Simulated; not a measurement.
# Timings for C5H2ClF3: r²SCAN, CCSD(T) and more

C5H2ClF3 (SMILES FC(F)(F)C#CC=CCl) has 11 atoms, and is taken here as neutral and with spin multiplicity 1. A run at the CCSD(T)/def2-SVP level (140 basis functions) finished in 45 s, on 4 threads of an Arm Neoverse V1. Every run below took under a minute.

Neighbour distances: C–Cl 1.71 Å, C–F 1.33 Å, C–C 1.21 to 1.47 Å, C–H 1.09 Å. Single points, run with an electronic-structure code. Each run used 4 threads of an Arm Neoverse V1.
- PBE0 (def2-SVPD, 212 functions; also forces): 6.9 s; energy −950.23913 hartree, HOMO–LUMO gap 5.69 eV, dipole 2.16 D
- MP2 (def2-TZVPP, 318 functions; 13 frozen orbitals): 11 s; energy −950.14590 hartree, correlation energy −1.69176 hartree
- CCSD(T) (def2-SVP, 140 functions; 13 frozen orbitals): 45 s; energy −949.10229 hartree, correlation energy −1.39602 hartree

No ratio to PBE0/def2-SVPD is drawn for MP2/def2-TZVPP or CCSD(T)/def2-SVP, since the runs differ in settings.

Another geometry was used too. Neighbour distances: C–Cl 1.70 Å, C–F 1.34 Å, C–C 1.20 to 1.45 Å, C–H 1.08 Å. Single point, computed with an electronic-structure code. Settings: def2-SVP (140 functions); no search from other starts. r²SCAN-D4 took 2.1 s on 4 threads of an Arm Neoverse V1. Result: energy −950.59786 hartree.

The CCSD(T)/def2-SVP run was launched with `dft run input.yaml --threads 4 --pin off --max-ram 7830MiB --events-out events.jsonl --progress --plain --runs-dir runs`.

Each time is the wall time of a single run on a host shared with other jobs, which makes it rough. The times of the program are those of a development build of December 2026. Unless noted, its times include a search for a lower state from other starts. The results hold for the settings shown, and need not be converged.
